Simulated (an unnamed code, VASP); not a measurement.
# TiTe2 at 6 levels of theory: results, times and hardware

The system is a slab of composition TiTe2. A run at the HSE06 level (3 atoms, 6×6×1 k mesh) finished in 30 s in the unnamed code, on one NVIDIA H100 GPU and 2 threads of an AMD EPYC 7R13 (Zen 3).

Cell: 3 atoms, edges of 3.767, 3.767 and 31.574 Å, angles of 90°, 90° and 120°. Single points with forces, stress and bands on a path, computed with the unnamed code. Settings: no spin polarisation.

| Method | Basis | k mesh | Gap (eV) | Largest force (eV/Å) | Wall time | Hardware | Notes |
| --- | --- | --- | --- | --- | --- | --- | --- |
| PBE | PAW, 420 eV | 12×12×1 | 0.25 | 0.193 | 13 s | 2 threads, AMD EPYC 7R13 (Zen 3) | also fields on a grid |
| r²SCAN | PAW, 500 eV | 12×12×1 | 0.56 | 0.001 | 20 s | 2 threads, AMD EPYC 7R13 (Zen 3) |  |
| HSE06 | PAW, 420 eV | 6×6×1 | 1.06 | 0.228 | 30 s | 1 × NVIDIA H100 + 2 threads, AMD EPYC 7R13 (Zen 3) |  |
| PBE0 | PAW, 420 eV | 6×6×1 | 1.74 | 0.247 | 27 s | 1 × NVIDIA H100 + 2 threads, AMD EPYC 7R13 (Zen 3) |  |

No ratio to PBE is drawn for r²SCAN, HSE06 or PBE0, since the runs differ in hardware or settings.

The cell is the same as above. Single points with forces and stress, computed with VASP 6.6.1. Settings: plane waves to 520 eV with PAW (Te, Ti_sv); no spin polarisation.

| Method | k mesh | Gap (eV) | Largest force (eV/Å) | Hardware |
| --- | --- | --- | --- | --- |
| LDA | 12×12×1 | 0.17 | 0.294 | 1 MPI rank, Intel Xeon Platinum 8375C (Ice Lake) |
| r²SCAN | 12×12×1 | 0.56 | 0.030 | 1 MPI rank, Intel Xeon Platinum 8375C (Ice Lake) |
| PBE0 | 6×6×1 | 1.77 | 0.269 | 1 MPI rank, virtual AMD Turin |

The gap is 0.39 eV wider with r²SCAN than with LDA.

The starting cell is the same as above. Relaxation of the atoms and part of the cell, run with the unnamed code. Settings: plane waves to 420 eV with PAW; a 6×6×1 k mesh; no spin polarisation. HSE06 took 2.5 min on one NVIDIA H100 GPU and 2 threads of an AMD EPYC 7R13 (Zen 3). Result: gap 1.07 eV.

Another structure of this composition, at the start: 3 atoms, edges of 3.761, 3.761 and 31.574 Å, angles of 90°, 90° and 120°. Relaxations of the atoms and part of the cell, computed with the unnamed code. Settings: a 12×12×1 k mesh; no spin polarisation. Each run used one NVIDIA H100 GPU and 2 threads of an AMD EPYC 7R13 (Zen 3).

| Method | Basis | Gap (eV) | Wall time |
| --- | --- | --- | --- |
| PBEsol | PAW, 420 eV | none | 7.3 s |
| r²SCAN | PAW, 500 eV | 0.56 | 11 s |

No ratio is drawn from the two times, since the runs differ in settings.

Each step of the PBE0 (VASP) run was launched with `mpirun -np 1 vasp_std > vasp.out`.

Times are wall-clock times, each measured once on a host shared with other jobs, which makes it rough. Other jobs may have used the GPU too. The unnamed code was a development build of December 2026, and later builds may differ in speed. Gaps lie between the cell's highest filled and lowest empty level on the k mesh. The results hold for the settings shown, and need not be converged.
